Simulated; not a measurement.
# C3H9MnN6S3 at 3 levels of theory: results, times and hardware

C3H9MnN6S3 has 22 atoms, and is taken here as neutral and with spin multiplicity 3, which need not be its ground state. A run at the PBE0-D4/def2-TZVP level (489 basis functions) took 12 s, on one NVIDIA H100 GPU and 2 threads of an AMD EPYC 7R13 (Zen 3). Every run below took under a minute.

Neighbour distances: Mn–N 1.91 to 2.10 Å, C–S 1.64 Å, C–N 1.20 Å, N–H 1.03 Å. Single points, computed with an electronic-structure code. Settings: def2-TZVP (489 functions); unrestricted; no search from other starts; density fitting. Each one ran with one NVIDIA H100 GPU and 2 threads of an AMD EPYC 7R13 (Zen 3).
- PBE-D4 (started from an earlier run): 11 s; energy −2792.97295 hartree
- r²SCAN-D4 (started from an earlier run): 11 s; energy −2793.86829 hartree
- PBE0-D4: 12 s; energy −2793.03576 hartree

No ratio to PBE-D4 is drawn for r²SCAN-D4 or PBE0-D4, because of different settings or a start from an earlier run.

The PBE0-D4 run was launched with `dft run in.yaml --threads 2 --pin off --events-out ev --progress --plain --max-ram 22528MiB --backend cuda --devices 0, --max-vram 18GiB`.

Times are wall-clock times, each measured once on a shared host, where other jobs can slow it. Other jobs may have used the GPU too. The times of the program are those of a development build of December 2026. Results belong to these settings; their convergence is not shown here.
